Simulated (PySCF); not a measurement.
What PBE and CCSD(T) cost for Si2NH8

Si2NH8 has 11 atoms, and is taken here with a charge of +1 and with spin multiplicity 1. A run at the CCSD(T)/def2-TZVPP level (227 basis functions) took 5.2 min in PySCF, on 2 threads of an Intel Xeon 6975P-C (Granite Rapids).

Neighbour distances: Si–N 1.87 Å, Si–H 1.47 Å, N–H 1.02 Å. Single points, computed with PySCF 2.14.0. Settings: def2-TZVPP (227 functions); density fitting. Each one ran with 2 threads of an Intel Xeon 6975P-C (Granite Rapids).

Method     Energy (hartree)  Correlation energy (hartree)  HOMO–LUMO gap (eV)  Wall time  Notes
PBE-D4     −637.98178        –                             6.84                9.9 s
SVWN5      −635.52549        –                             6.62                6.9 s
r²SCAN-D4  −638.27535        –                             7.62                17 s
B3LYP-D4   −638.42798        –                             8.66                8.7 s
PBE0-D4    −638.05254        –                             9.09                8.4 s
ωB97M-V    −638.27814        –                             13.06               46 s
PBE-QIDH   −637.87460        –                             –                   9.9 s      11 frozen orbitals
MP2        −637.29409        −0.46692                      –                   1.7 s      11 frozen orbitals
CCSD(T)    −637.36405        −0.53687                      –                   5.2 min    11 frozen orbitals

On like hardware and at like settings, ωB97M-V took about 4.6 times as long as PBE-D4, PBE-QIDH about as long and CCSD(T) about 31 times. No ratio to PBE-D4 is drawn for MP2, because of a very short run. MP2 gives 87 % of the correlation energy of CCSD(T).

The CCSD(T) run was launched with:
    python input.py

Times are wall-clock times, each measured once on a host shared with other jobs, which makes it rough. The results hold for the settings shown, and need not be converged.
